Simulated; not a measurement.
# C2H6FGeN: results and run times by method

C2H6FGeN (SMILES C=C[NH][GeH2][F]) has 11 atoms, and is taken here as neutral and with spin multiplicity 1. A run at the CCSD(T)/def2-TZVPP level (256 basis functions) took 5.2 min, on 4 threads of an Arm Neoverse V1. Every run below took under ten minutes.

Neighbour distances include: Ge–F 1.74 Å, Ge–N 1.81 Å, C–N 1.38 Å, C–C 1.33 Å. Single points, run with an electronic-structure code. Each run used 4 threads of an Arm Neoverse V1.

| Method | Basis | Energy (hartree) | Correlation energy (hartree) | HOMO–LUMO gap (eV) | Dipole (D) | Wall time | Notes |
| --- | --- | --- | --- | --- | --- | --- | --- |
| PBE-D4 | def2-TZVPP (256 functions) | −2310.96482 | – | 4.59 | 1.93 | 2.8 s | also forces |
| r²SCAN-D4 | def2-TZVPP (256 functions) | −2311.41695 | – | 5.09 | 1.99 | 6.0 s | also forces |
| PBE0-D4 | def2-TZVPP (256 functions) | −2311.03042 | – | 6.64 | – | 3.7 s |  |
| ωB97M-V | def2-TZVPP (256 functions) | −2311.33964 | – | 10.70 | 2.03 | 13 s | also forces |
| ωB97X-V | def2-TZVPP (256 functions) | −2311.27966 | – | 11.01 | – | 9.0 s |  |
| B2PLYP | def2-TZVPP (256 functions) | −2311.00871 | – | – | – | 7.0 s | 13 frozen orbitals |
| MP2 | def2-QZVPP (497 functions) | −2310.02960 | −1.36372 | – | – | 30 s | 13 frozen orbitals |
| CCSD(T) | def2-TZVPP (256 functions) | −2309.71983 | −1.10754 | – | – | 5.2 min | 13 frozen orbitals |

With matching settings and hardware, r²SCAN-D4/def2-TZVPP took about 2.1 times as long as PBE-D4/def2-TZVPP, and ωB97M-V/def2-TZVPP about 4.6 times. No ratio to PBE-D4/def2-TZVPP is drawn for the other higher levels, since the runs differ in settings.

The CCSD(T)/def2-TZVPP run was launched with `dft run in.yaml --threads 4 --pin off --events-out ev --progress --plain --max-ram 10444MiB`.

Times are wall-clock times, each measured once on a shared host, where other jobs can slow it. The times of the program are those of a development build of December 2026. Unless noted, its times include a search for a lower state from other starts. Results belong to these settings; their convergence is not shown here.
